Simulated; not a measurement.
# CLiSe at 6 levels of theory: results, times and hardware

CLiSe (SMILES [Li][C+]=[Se]) has 3 atoms, and is taken here with a charge of +1 and with spin multiplicity 1. A run at the CCSD(T)/def2-TZVPP level (98 basis functions) finished in 1.8 s, on 2 threads of an Intel Xeon 6975P-C (Granite Rapids). Every run below took under ten seconds.

Neighbour distances: C–Se 1.64 Å, Li–C 2.06 Å. Single points, computed with an electronic-structure code. Settings: def2-TZVPP (98 functions). Each one ran with 2 threads of an Intel Xeon 6975P-C (Granite Rapids).

| Method | Energy (hartree) | Correlation energy (hartree) | HOMO–LUMO gap (eV) | Wall time | Notes |
| --- | --- | --- | --- | --- | --- |
| PBE-D4 | −2446.48177 | – | – | 0.40 s |  |
| r²SCAN-D4 | −2446.87100 | – | – | 0.85 s |  |
| B3LYP-D4 | −2446.95403 | – | – | 0.55 s |  |
| PBE0-D4 | −2446.55547 | – | 6.74 | 0.55 s |  |
| ωB97M-V | −2446.75874 | – | – | 1.6 s |  |
| CCSD(T) | −2445.38749 | −0.47262 | – | 1.8 s | 10 frozen orbitals |

On like hardware and at like settings, CCSD(T) took about 1.1 times as long as ωB97M-V.

The CCSD(T) run was launched with `dft run in.yaml --threads 2 --pin off --events-out ev --progress --plain --max-ram 4352MiB`.

Times are wall-clock times, each measured once on a shared host, where other jobs can slow it. The times of the program are those of a development build of December 2026. Unless noted, its times include a search for a lower state from other starts. The results hold for the settings shown, and need not be converged.
